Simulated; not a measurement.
# How long does CCSD(T) take for PNHO?

PNHO has 4 atoms, and is taken here with a charge of +1 and with spin multiplicity 1. A run at the CCSD(T)/def2-QZVPP level (214 basis functions) needed 60 s, on 1 thread of an Arm Neoverse V2.

Neighbour distances: P–O 1.47 Å, P–N 1.55 Å, N–H 1.02 Å. Single points, computed with an electronic-structure code.

| Method | Basis | Energy (hartree) | Correlation energy (hartree) | Wall time | Hardware | Notes |
| --- | --- | --- | --- | --- | --- | --- |
| BLYP | def2-QZVPP (214 functions) | −471.61080 | – | 24 s | 1 thread, Arm Neoverse V2 | unrestricted |
| PBE | def2-QZVPP (214 functions) | −471.32448 | – | 21 s | 1 thread, Arm Neoverse V2 | unrestricted |
| B97M-V | def2-QZVPP (214 functions) | −471.48184 | – | 69 s | 1 thread, Arm Neoverse V2 | unrestricted |
| r²SCAN | def2-QZVPP (214 functions) | −471.51590 | – | 65 s | 1 thread, Arm Neoverse V2 | unrestricted |
| HF | def2-QZVPP (214 functions) | −470.32983 | – | 52 s | 1 thread, Arm Neoverse V2 | unrestricted |
| B3LYP | def2-QZVPP (214 functions) | −471.61774 | – | 30 s | 1 thread, Arm Neoverse V2 | unrestricted |
| PBE0 | def2-QZVPP (214 functions) | −471.32321 | – | 29 s | 1 thread, Arm Neoverse V2 | unrestricted |
| ωB97M-V | def2-QZVPP (214 functions) | −471.53977 | – | 94 s | 1 thread, Arm Neoverse V2 | unrestricted |
| B2PLYP | def2-QZVPP (214 functions) | −471.39816 | – | 84 s | 1 thread, Arm Neoverse V2 | 7 frozen orbitals; unrestricted |
| CCSD(T) | def2-TZVPP (118 functions) | −470.90229 | −0.63463 | 5.5 s | 1 × NVIDIA H100 + 2 threads, AMD EPYC 7R13 (Zen 3) | 7 frozen orbitals |
| CCSD(T) | def2-QZVPP (214 functions) | −470.95696 | −0.67264 | 60 s | 1 thread, Arm Neoverse V2 | 7 frozen orbitals |

No ratio to PBE/def2-QZVPP is drawn for the higher levels, because of different hardware or settings or searches for a lower state. ⟨S²⟩ of the unrestricted determinant reaches 0.98, against 0.00 for a pure spin state.

The CCSD(T)/def2-QZVPP run was launched with `dft run in.yaml --threads 1 --pin off --events-out ev --progress --plain --max-ram 2393MiB`.

Times are wall-clock times, each measured once on a host shared with other jobs, which makes it rough. Other jobs may have used the GPU too. The program was a development build of December 2026, and later builds may differ in speed. Unless noted, its times include a search for a lower state from other starts. The results hold for the settings shown, and need not be converged.
